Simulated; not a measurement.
# How long does HSE06 take for Al16O23?

The system is a supercell of composition Al16O23 with a charge of +1 per cell. A run at the HSE06 level (39 atoms, 1×1×1 shifted k mesh) took 41 s, on one NVIDIA H100 GPU and 2 threads of an AMD EPYC 7R13 (Zen 3), building on an earlier run. Every run below took under a minute.

Cell: 39 atoms, edges of 5.181, 10.361 and 10.361 Å, angles of 55.3°, 8.98 Å³ per atom. Single points with forces, computed with an electronic-structure code. Settings: a 1×1×1 shifted k mesh; spin-polarised; total moment held. Each run used one NVIDIA H100 GPU and 2 threads of an AMD EPYC 7R13 (Zen 3).
- PBE (plane waves to 550 eV with PAW (an earlier set)): 4.1 s; gap 1.51 eV, largest force 0.014 eV/Å, net moment 1.00 μB
- r²SCAN (plane waves to 500 eV with PAW (an earlier set)): 2.6 s; gap 1.93 eV, largest force 0.196 eV/Å, net moment 1.00 μB
- HSE06 (plane waves to 420 eV with PAW (an earlier set); started from an earlier run; also populations, field gradients and analysis of states): 41 s; gap 2.55 eV, largest force 0.303 eV/Å, net moment 1.00 μB

No ratio to PBE is drawn for r²SCAN or HSE06, since the runs differ in settings.

Each time is the wall time of a single run on a shared host, where other jobs can slow it. Other jobs may have used the GPU too. The program was a development build of December 2026, and later builds may differ in speed. With spin, its times can include a search for a lower state. Gaps lie between the cell's highest filled and lowest empty level on the k mesh. The 1×1×1 mesh is coarse, and a denser one would cost more. Results belong to these settings; their convergence is not shown here.
